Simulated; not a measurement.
# C2H4ClGa: results and run times by method

C2H4ClGa has 8 atoms, and is taken here as neutral and with spin multiplicity 1. A run at the r²SCAN-D4/def2-SVP level (98 basis functions) finished in 1.9 s, on 2 threads of an Arm Neoverse V1. Every run below took under ten seconds.

Neighbour distances: Ga–Cl 2.70 Å, C–Cl 1.71 Å, C–C 1.32 Å, C–H 1.08 Å. No bond of normal length joins C2H3ClGa and H, which come within 1.99 Å. Single points, computed with an electronic-structure code. Each one ran with 2 threads of an Arm Neoverse V1.

| Method | Basis | Energy (hartree) | Wall time | Notes |
| --- | --- | --- | --- | --- |
| r²SCAN-D4 | def2-SVP (98 functions) | −2463.05377 | 1.9 s | no search from other starts |
| HF | STO-3G (41 functions) | −2432.38654 | 1.0 s |  |

No ratio is drawn from the two times, since the runs differ in settings.

The r²SCAN-D4/def2-SVP run was launched with `dft run input.yaml --threads 2 --pin off --max-ram 4350MiB --events-out events.jsonl --progress --plain --runs-dir runs`.

Times are wall-clock times, each measured once on a shared host, where other jobs can slow it. The times of the program are those of a development build of December 2026. Unless noted, its times include a search for a lower state from other starts. Results belong to these settings; their convergence is not shown here.
